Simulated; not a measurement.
# Timings for NbO4: PBE, PBE0 and more

NbO4 has 5 atoms, and is taken here with a charge of −2 and with spin multiplicity 2. A run at the PBE0-D4/def2-TZVPD level (200 basis functions) needed 35 s, on 4 threads of an Intel Xeon at 2.5 GHz, building on an earlier run.

Neighbour distances: Nb–O 1.90 Å. Single points, run with an electronic-structure code. Settings: def2-TZVPD (200 functions); unrestricted; no search from other starts; core potential; started from an earlier run. Each one ran with 4 threads of an Intel Xeon at 2.5 GHz.

| Method | Energy (hartree) | Wall time |
| --- | --- | --- |
| PBE-D4 | −357.86870 | 28 s |
| r²SCAN-D4 | −358.01308 | 48 s |
| PBE0-D4 | −357.76346 | 35 s |

No ratio to PBE-D4 is drawn for r²SCAN-D4 or PBE0-D4, because of a start from an earlier run. The highest filled level lies above zero in at least one run, where the extra charge is then held only by the finite basis.

The PBE0-D4 run was launched with `dft run in.yaml --threads 4 --pin off --events-out ev --progress --plain --max-ram 3916MiB`.

Each time is the wall time of a single run on a shared host, where other jobs can slow it. The times of the program are those of a development build of December 2026. The results hold for the settings shown, and need not be converged.
